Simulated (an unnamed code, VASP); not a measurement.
# The cost of calculations on PbSnO2

The system is a crystal of composition PbSnO2. A relaxation of cell and atoms at the r²SCAN+rVV10 level (8 atoms, 6×6×6 k mesh) needed 1.9 min in the unnamed code, on 4 threads of an Arm Neoverse V2.

Starting cell: 8 atoms, space group I-42d, edges of 6.430 Å, angles of 128.5°, 128.5° and 75.7°, 19.77 Å³ per atom. Relaxation of cell and atoms, computed with the unnamed code. Settings: plane waves to 500 eV with PAW; a 6×6×6 k mesh; no spin polarisation. r²SCAN+rVV10 took 1.9 min on 4 threads of an Arm Neoverse V2. Result: relaxed volume 19.45 Å³/atom, no gap.

The cell is the same as at the start above. Single point with forces and stress, computed with VASP 6.6.1. Settings: plane waves to 600 eV with PAW (O, Pb_d, Sn_d); a 6×6×6 k mesh; no spin polarisation; PBEsol. Result: no gap, pressure 0.1 GPa, largest force 0.029 eV/Å.

The r²SCAN+rVV10 run was launched with `dft run input.yaml --threads 4 --pin off --max-ram 4608MiB --backend cpu --events-out ev --progress --plain --runs-dir out`.

Times are wall-clock times, each measured once on a host shared with other jobs, which makes it rough. The times of the unnamed code are those of a development build of December 2026. Results belong to these settings; their convergence is not shown here.
